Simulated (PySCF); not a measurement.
# Timings for C6H8Cl2: OLYP and PBE0

C6H8Cl2 (SMILES ClC1=CCCC(Cl)C1) has 16 atoms, and is taken here as neutral and with spin multiplicity 1. An NMR calculation at the PBE0/pcSseg-1 level (190 basis functions) needed 41 s in PySCF, on 1 thread of an Arm Neoverse V1. Every run below took under a minute.

Neighbour distances: C–Cl 1.74 to 1.79 Å, C–C 1.32 to 1.53 Å, C–H 1.08 to 1.09 Å. NMR calculations, run with PySCF 2.14.0 (with in-house routines). Settings: pcSseg-1 (190 functions); density fitting. Hardware for each run: 1 thread of an Arm Neoverse V1.
- OLYP (continuum solvent, benzene): 21 s; mean C shielding 109.4 ppm, mean H shielding 28.70 ppm, HOMO–LUMO gap 5.11 eV
- PBE0 (also field gradients and fields on a grid): 41 s; mean C shielding 112.2 ppm, mean H shielding 28.80 ppm, HOMO–LUMO gap 7.17 eV

No ratio is drawn from the two times, since the runs differ in settings.

Times are wall-clock times, each measured once on a shared host, where other jobs can slow it. The results hold for the settings shown, and need not be converged.
